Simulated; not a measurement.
# The cost of calculations on C4H16N2O3Si2Ti

C4H16N2O3Si2Ti has 28 atoms, and is taken here with a charge of +1 and with spin multiplicity 2. A run at the PBE0-D4/def2-TZVP level (494 basis functions) finished in 4.8 s, on one NVIDIA H100 GPU and 2 threads of an AMD EPYC 7R13 (Zen 3), building on an earlier run. Every run below took under ten seconds.

Neighbour distances include: Ti–Si 3.19 Å, Ti–O 1.78 Å, Ti–N 1.95 Å, Si–O 1.67 to 1.73 Å. Single points, run with an electronic-structure code. Settings: def2-TZVP (494 functions); unrestricted; no search from other starts; density fitting; started from an earlier run. Each one ran with one NVIDIA H100 GPU and 2 threads of an AMD EPYC 7R13 (Zen 3).

| Method | Energy (hartree) | Wall time |
| --- | --- | --- |
| PBE-D4 | −1924.92824 | 3.4 s |
| PBE0-D4 | −1925.00298 | 4.8 s |

No ratio is drawn from the two times, because of a start from an earlier run.

The PBE0-D4 run was launched with `dft run in.yaml --threads 2 --pin off --events-out ev --progress --plain --max-ram 31744MiB --backend cuda --devices 0, --max-vram 18GiB`.

Each time is the wall time of a single run on a host shared with other jobs, which makes it rough. Other jobs may have used the GPU too. The times of the program are those of a development build of December 2026. The results hold for the settings shown, and need not be converged.
